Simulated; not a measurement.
# What PBE0 and CCSD(T) cost for CH4AlLiSn

CH4AlLiSn has 8 atoms, and is taken here as neutral and with spin multiplicity 3, which need not be its ground state. A run at the CCSD(T)/def2-TZVP level (156 basis functions) needed 2.3 min, on 2 threads of an Arm Neoverse V2. Every run below took under five minutes.

Neighbour distances include: Al–Sn 2.73 Å, Li–Sn 2.76 Å, Al–C 2.07 Å, Li–Al 2.52 Å. Single points, computed with an electronic-structure code. Settings: unrestricted; core potential. Hardware for each run: 2 threads of an Arm Neoverse V2.

| Method | Basis | Energy (hartree) | Correlation energy (hartree) | Dipole (D) | Wall time | Notes |
| --- | --- | --- | --- | --- | --- | --- |
| PBE0 | def2-TZVPD (189 functions) | −504.61148 | – | 4.87 | 9.9 s | also forces |
| CCSD(T) | def2-TZVP (156 functions) | −503.58279 | −0.63056 | – | 2.3 min | 10 frozen orbitals |

No cost ratio is given, since the runs differ in settings.

The CCSD(T)/def2-TZVP run was launched with `dft run input.yaml --threads 2 --pin off --max-ram 4350MiB --events-out events.jsonl --progress --plain --runs-dir runs`.

Times are wall-clock times, each measured once on a host shared with other jobs, which makes it rough. The program was a development build of December 2026, and later builds may differ in speed. Unless noted, its times include a search for a lower state from other starts. The results hold for the settings shown, and need not be converged.
